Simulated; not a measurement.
# CoH8O4F2: results and run times by method

CoH8O4F2 has 15 atoms, and is taken here as neutral and with spin multiplicity 4, which need not be its ground state. A geometry optimisation at the r²SCAN-D4/def2-SVP level (155 basis functions) finished in 2.0 min, on 4 threads of an Arm Neoverse V1. Every run below took under five minutes.

Neighbour distances at the start: Co–F 1.74 Å, O–H 0.96 Å. No bond of normal length joins its 5 pieces, which come within 2.47 Å. Geometry optimisations, computed with an electronic-structure code. Settings: def2-SVP (155 functions); unrestricted; no search from other starts.
- PBE-D4: 50 s on 4 threads of an Arm Neoverse V2; energy −1886.98706 hartree, dipole 0.02 D
- r²SCAN-D4: 2.0 min on 4 threads of an Arm Neoverse V1; energy −1887.50479 hartree, dipole 0.01 D

No cost ratio is given, since the runs differ in hardware.

The r²SCAN-D4 run was launched with `dft run in.yaml --threads 4 --pin off --events-out ev --progress --plain --max-ram 8704MiB`.

Times are wall-clock times, each measured once on a host shared with other jobs, which makes it rough. The program was a development build of December 2026, and later builds may differ in speed. Results belong to these settings; their convergence is not shown here.
